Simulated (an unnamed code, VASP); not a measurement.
# The cost of calculations on Ba3ScSb3

The system is a crystal of composition Ba3ScSb3. A relaxation of cell and atoms at the r²SCAN+rVV10 level (7 atoms, 4×4×4 k mesh) took 2.4 min in the unnamed code, on 4 threads of an Arm Neoverse V1.

Starting cell: 7 atoms, space group R3m, edges of 7.011 Å, angles of 109.6°, 37.73 Å³ per atom. Relaxation of cell and atoms, run with the unnamed code. Further output: fields on a grid. Settings: plane waves to 500 eV with PAW; a 4×4×4 k mesh; no spin polarisation. r²SCAN+rVV10 took 2.4 min on 4 threads of an Arm Neoverse V1. Result: relaxed volume 40.01 Å³/atom, no gap.

Starting cell: 7 atoms, space group P1, edges of 7.014, 7.063 and 7.106 Å, angles of 110°, 109.2° and 109.6°, 38.54 Å³ per atom. Relaxation of cell and atoms, run with VASP 6.6.1. Settings: plane waves to 500 eV with PAW (Ba_sv, Sb, Sc_sv); a 4×4×4 k mesh; no spin polarisation; PBEsol. Result: relaxed volume 38.13 Å³/atom, no gap.

The r²SCAN+rVV10 run was launched with `dft run input.yaml --threads 4 --pin off --max-ram 4608MiB --backend cpu --events-out ev --progress --plain --runs-dir out`.

Times are wall-clock times, each measured once on a host shared with other jobs, which makes it rough. The unnamed code was a development build of December 2026, and later builds may differ in speed. The results hold for the settings shown, and need not be converged.
